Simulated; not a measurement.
# How long does r²SCAN take for CHNZn?

CHNZn has 4 atoms, and is taken here as neutral and with spin multiplicity 1. A run at the r²SCAN-D4/def2-SVP level (64 basis functions) needed 1.1 s, on 2 threads of an Arm Neoverse V1. Every run below took under ten seconds.

Neighbour distances: Zn–C 2.19 Å, C–N 1.19 Å, N–H 1.00 Å. Single points, computed with an electronic-structure code. Hardware for each run: 2 threads of an Arm Neoverse V1.

| Method | Basis | Energy (hartree) | Wall time | Notes |
| --- | --- | --- | --- | --- |
| r²SCAN-D4 | def2-SVP (64 functions) | −1872.36727 | 1.1 s | no search from other starts |
| HF | STO-3G (29 functions) | −1848.82204 | 0.56 s |  |

No cost ratio is given, since the runs differ in settings.

The r²SCAN-D4/def2-SVP run was launched with `dft run input.yaml --threads 2 --pin off --max-ram 4350MiB --events-out events.jsonl --progress --plain --runs-dir runs`.

Times are wall-clock times, each measured once on a host shared with other jobs, which makes it rough. The program was a development build of December 2026, and later builds may differ in speed. Unless noted, its times include a search for a lower state from other starts. The results hold for the settings shown, and need not be converged.
